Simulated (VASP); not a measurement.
The cost of calculations on Ca3PbP

The system is a crystal of composition Ca3PbP. A run at the r²SCAN level (5 atoms, 5×5×5 k mesh) needed 2.8 min in VASP, with 1 MPI rank on an Intel Xeon Platinum 8488C (Sapphire Rapids). Every run below took under five minutes.

Cell: 5 atoms, space group Pm-3m, edges of 5.821 Å, angles of 90°, 39.45 Å³ per atom. Single points with fields on a grid, run with VASP 6.6.1. Settings: plane waves to 520 eV with PAW (Ca_sv, P, Pb_d); no spin polarisation. Hardware for each run: 1 MPI rank on an Intel Xeon Platinum 8488C (Sapphire Rapids).

Method  k mesh  Gap (eV)  Pressure (GPa)  Wall time
PBE     4×4×4   none      0.0             47 s
r²SCAN  5×5×5   none      −0.2            2.8 min

No cost ratio is given, since the runs differ in settings. The time of r²SCAN includes a first step with PBE, which took 36 s.

Each step of the r²SCAN run was launched with:
    mpirun -np 1 vasp_std > vasp.out

Each time is the wall time of a single run on a host shared with other jobs, which makes it rough. The results hold for the settings shown, and need not be converged.
